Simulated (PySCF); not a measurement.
# How long does PBE0 take for C6H13O?

C6H13O (SMILES C[O+]1CCCCC1) has 20 atoms, and is taken here with a charge of +1 and with spin multiplicity 1. An NMR calculation at the PBE0/6-311G** level (204 basis functions) needed 38 s in PySCF, on 1 thread of an Intel Xeon Platinum 8375C (Ice Lake).

Neighbour distances: C–O 1.44 to 1.46 Å, C–C 1.52 to 1.53 Å, C–H 1.09 Å. NMR calculations, computed with PySCF 2.14.0 (with in-house routines). Settings: density fitting. Each run used 1 thread of an Intel Xeon Platinum 8375C (Ice Lake).
- PBE (pcSseg-1, 184 functions): 47 s; mean C shielding 127.2 ppm, mean H shielding 28.08 ppm, HOMO–LUMO gap 7.27 eV
- PBE0 (6-311G**, 204 functions): 38 s; mean C shielding 137.1 ppm, mean H shielding 28.51 ppm, HOMO–LUMO gap 9.93 eV

No ratio is drawn from the two times, since the runs differ in settings.

Times are wall-clock times, each measured once on a host shared with other jobs, which makes it rough. Results belong to these settings; their convergence is not shown here.
